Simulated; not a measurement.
# Timings for CH7AlN2: LDA, CCSD(T) and more

CH7AlN2 (SMILES NC[NH][AlH2]) has 11 atoms, and is taken here as neutral and with spin multiplicity 1. A run at the CCSD(T)/def2-TZVPP level (233 basis functions) needed 8.6 min, on 2 threads of an Arm Neoverse V1.

Neighbour distances include: Al–N 1.77 Å, C–N 1.44 to 1.45 Å, Al–H 1.58 Å, N–H 1.01 Å. Single points, run with an electronic-structure code. Hardware for each run: 2 threads of an Arm Neoverse V1.

| Method | Basis | Energy (hartree) | Correlation energy (hartree) | HOMO–LUMO gap (eV) | Dipole (D) | Wall time | Notes |
| --- | --- | --- | --- | --- | --- | --- | --- |
| LDA | def2-TZVPP (233 functions) | −391.97747 | – | 3.94 | – | 1.7 s |  |
| revPBE-D4 | def2-TZVPP (233 functions) | −394.25132 | – | 4.08 | – | 2.8 s |  |
| B97M-V | def2-TZVPP (233 functions) | −394.26060 | – | 4.57 | – | 14 s |  |
| r²SCAN-D4 | def2-TZVPP (233 functions) | −394.21637 | – | 4.64 | 1.32 | 7.0 s | also forces |
| HSE06-D4 | def2-TZVPP (233 functions) | −394.02751 | – | 5.38 | – | 4.2 s |  |
| LC-ωPBE | def2-TZVPP (233 functions) | −394.16006 | – | 10.89 | – | 3.6 s |  |
| PBE0-D4 | def2-TZVPP (233 functions) | −394.04252 | – | 6.15 | – | 4.1 s |  |
| PBE-QIDH | def2-TZVPP (233 functions) | −393.92953 | – | – | – | 7.5 s | 8 frozen orbitals |
| MP2 | def2-QZVPP (451 functions) | −393.59184 | −0.73421 | – | – | 30 s | 8 frozen orbitals |
| RPA@PBE | def2-TZVPP (233 functions) | −393.94746 | −1.15065 | – | – | 8.5 s | 8 frozen orbitals |
| CCSD(T) | def2-TZVPP (233 functions) | −393.59471 | −0.75206 | – | – | 8.6 min | 8 frozen orbitals |

At the same numerical settings on the same kind of machine, PBE-QIDH/def2-TZVPP took about 4.4 times as long as LDA/def2-TZVPP, RPA@PBE/def2-TZVPP about 5.0 times and CCSD(T)/def2-TZVPP about 300 times. No ratio to LDA/def2-TZVPP is drawn for r²SCAN-D4/def2-TZVPP or MP2/def2-QZVPP, since the runs differ in settings.

The CCSD(T)/def2-TZVPP run was launched with `dft run in.yaml --threads 2 --pin off --events-out ev --progress --plain --max-ram 4352MiB`.

Times are wall-clock times, each measured once on a shared host, where other jobs can slow it. The program was a development build of December 2026, and later builds may differ in speed. Unless noted, its times include a search for a lower state from other starts. Results belong to these settings; their convergence is not shown here.
